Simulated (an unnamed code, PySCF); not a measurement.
# The cost of calculations on C2H4F2O

C2H4F2O (SMILES OCC(F)F) has 9 atoms, and is taken here as neutral and with spin multiplicity 1. An NMR calculation at the PBE0/pcSseg-2 level (236 basis functions) needed 15 s in PySCF, on 1 thread of an Arm Neoverse V2.

Neighbour distances include: C–F 1.35 to 1.36 Å, C–O 1.40 Å, C–C 1.51 Å, O–H 0.96 Å. NMR calculations, computed with PySCF 2.14.0 (with in-house routines). Settings: pcSseg-2 (236 functions); density fitting. Hardware for each run: 1 thread of an Arm Neoverse V2.

| Method | Mean C shielding (ppm) | Mean H shielding (ppm) | HOMO–LUMO gap (eV) | Wall time | Notes |
| --- | --- | --- | --- | --- | --- |
| KT3 | 86.7 | 28.10 | 6.63 | 22 s |  |
| B97-2 | 89.1 | 28.12 | 8.90 | 14 s |  |
| PBE0 | 88.9 | 28.01 | 9.16 | 15 s | also field gradients |
| ωB97X-D | 89.2 | 28.12 | 12.91 | 18 s |  |

At the same numerical settings on the same kind of machine, ωB97X-D took about 0.78 times as long as KT3. A ratio under one can come from fewer iterations or a quieter host. No ratio to KT3 is drawn for PBE0, since the runs differ in settings.

Another geometry was used too. Neighbour distances include: C–F 1.35 to 1.36 Å, C–O 1.40 Å, C–C 1.53 Å, O–H 0.97 Å. Single point, run with the unnamed code. Settings: def2-SVP (90 functions); no search from other starts. r²SCAN-D4 result: energy −353.07766 hartree.

The r²SCAN-D4/def2-SVP run was launched with `dft run input.yaml --threads 1 --pin off --max-ram 2610MiB --events-out events.jsonl --progress --plain --runs-dir runs`.

Each time is the wall time of a single run on a host shared with other jobs, which makes it rough. Results belong to these settings; their convergence is not shown here.
